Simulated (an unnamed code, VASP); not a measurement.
How long does r²SCAN take for GaGe7?

The system is a supercell of composition GaGe7. A relaxation of the atoms and part of the cell at the r²SCAN level (8 atoms, 7×7×7 k mesh) took 9.4 min in the unnamed code, on 2 threads of an Intel Xeon at 2.3 GHz.

Starting cell: 8 atoms, edges of 5.675 Å, angles of 90°, 22.84 Å³ per atom. Relaxation of the atoms and part of the cell, run with the unnamed code. Settings: plane waves to 500 eV with PAW; a 7×7×7 k mesh; no spin polarisation. r²SCAN took 9.4 min on 2 threads of an Intel Xeon at 2.3 GHz. Result: relaxed volume 22.91 Å³/atom, no gap.

A busy host probably lengthened the run of r²SCAN.

Another structure of this composition: 8 atoms, edges of 5.622 Å, angles of 90°, 22.22 Å³ per atom. Single point with forces and stress, run with VASP 6.6.1. Settings: plane waves to 410 eV with PAW (Ga_d, Ge_d); a 7×7×7 k mesh; no spin polarisation; LDA. Result: no gap, pressure −0.2 GPa.

The r²SCAN run was launched with:
    dft run input.yaml --threads 2 --pin off --max-ram 8192MiB --backend cpu --events-out ev --progress --plain --runs-dir out

Each time is the wall time of a single run on a shared host, where other jobs can slow it. The times of the unnamed code are those of a development build of December 2026. Results belong to these settings; their convergence is not shown here.
